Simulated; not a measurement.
How long does PBE0 take for ZrH2O3?

ZrH2O3 has 6 atoms, and is taken here with a charge of −1 and with spin multiplicity 2. A run at the PBE0-D4/def2-TZVPD level (178 basis functions) needed 4.3 s, on 4 threads of an Arm Neoverse V1, building on an earlier run. Every run below took under ten seconds.

Neighbour distances: Zr–O 1.77 to 1.98 Å, O–H 0.97 Å. Single points, computed with an electronic-structure code. Settings: def2-TZVPD (178 functions); unrestricted; no search from other starts; core potential; started from an earlier run. Each run used 4 threads of an Arm Neoverse V1.

Method     Energy (hartree)  Wall time
PBE-D4     −274.03079        3.2 s
r²SCAN-D4  −274.15711        6.5 s
PBE0-D4    −273.98528        4.3 s

No ratio to PBE-D4 is drawn for r²SCAN-D4 or PBE0-D4, because of a start from an earlier run. The highest filled level lies above zero in at least one run, where the extra charge is then held only by the finite basis.

The PBE0-D4 run was launched with:
    dft run in.yaml --threads 4 --pin off --events-out ev --progress --plain --max-ram 3916MiB

Times are wall-clock times, each measured once on a host shared with other jobs, which makes it rough. The times of the program are those of a development build of December 2026. Results belong to these settings; their convergence is not shown here.
